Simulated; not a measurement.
# How long does RPA@PBE take for ScGe?

ScGe has 2 atoms, and is taken here with a charge of +1 and with spin multiplicity 3, which need not be its ground state. A run at the RPA@PBE/def2-SVP level (63 basis functions) finished in 31 s, on 1 thread of an Arm Neoverse V2. Every run below took under five minutes.

Neighbour distances: Sc–Ge 2.56 Å. Single points, computed with an electronic-structure code. Settings: def2-SVP (63 functions); unrestricted. Hardware for each run: 1 thread of an Arm Neoverse V2.

| Method | Energy (hartree) | Correlation energy (hartree) | Wall time | Notes |
| --- | --- | --- | --- | --- |
| LDA | −2831.91104 | – | 14 s |  |
| PBE | −2836.48682 | – | 31 s |  |
| B97M-V | −2836.43189 | – | 1.9 min |  |
| r²SCAN | −2836.97764 | – | 91 s | also forces |
| HF | −2834.50845 | – | 18 s |  |
| B3LYP | −2837.07621 | – | 14 s |  |
| PBE0 | −2836.56112 | – | 7.5 s | also forces |
| ωB97M-V | −2836.85076 | – | 2.0 min | also forces |
| B2PLYP | −2836.35376 | – | 54 s | 23 frozen orbitals |
| RPA@PBE | −2834.66617 | −0.24008 | 31 s | 23 frozen orbitals |

No ratio to PBE is drawn for the higher levels, because of different settings or searches for a lower state. ⟨S²⟩ of the unrestricted determinant reaches 3.01, against 2.00 for a pure spin state.

The RPA@PBE run was launched with `dft run in.yaml --threads 1 --pin off --events-out ev --progress --plain --max-ram 2393MiB`.

Times are wall-clock times, each measured once on a shared host, where other jobs can slow it. The times of the program are those of a development build of December 2026. Unless noted, its times include a search for a lower state from other starts. Results belong to these settings; their convergence is not shown here.
